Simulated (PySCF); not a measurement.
# How long does PBE0 take for C8H11AsO?

C8H11AsO (SMILES c1coc(C2CCC[AsH]2)c1) has 21 atoms, and is taken here as neutral and with spin multiplicity 1. An NMR calculation at the PBE0/pcSseg-1 level (249 basis functions) needed 58 s in PySCF, on 1 thread of an Arm Neoverse V1. Every run below took under five minutes.

Neighbour distances include: C–As 1.98 to 2.03 Å, C–O 1.35 to 1.36 Å, C–C 1.36 to 1.54 Å, As–H 1.53 Å. NMR calculations, computed with PySCF 2.14.0 (with in-house routines). Settings: pcSseg-1 (249 functions); density fitting. Each run used 1 thread of an Arm Neoverse V1.

| Method | Mean C shielding (ppm) | Mean H shielding (ppm) | HOMO–LUMO gap (eV) | Wall time | Notes |
| --- | --- | --- | --- | --- | --- |
| CAM-B3LYP | 96.5 | 27.95 | 8.64 | 84 s |  |
| PBE0 | 99.9 | 27.71 | 6.32 | 58 s | continuum solvent, chloroform |

No cost ratio is given, since the runs differ in settings.

Each time is the wall time of a single run on a shared host, where other jobs can slow it. Results belong to these settings; their convergence is not shown here.
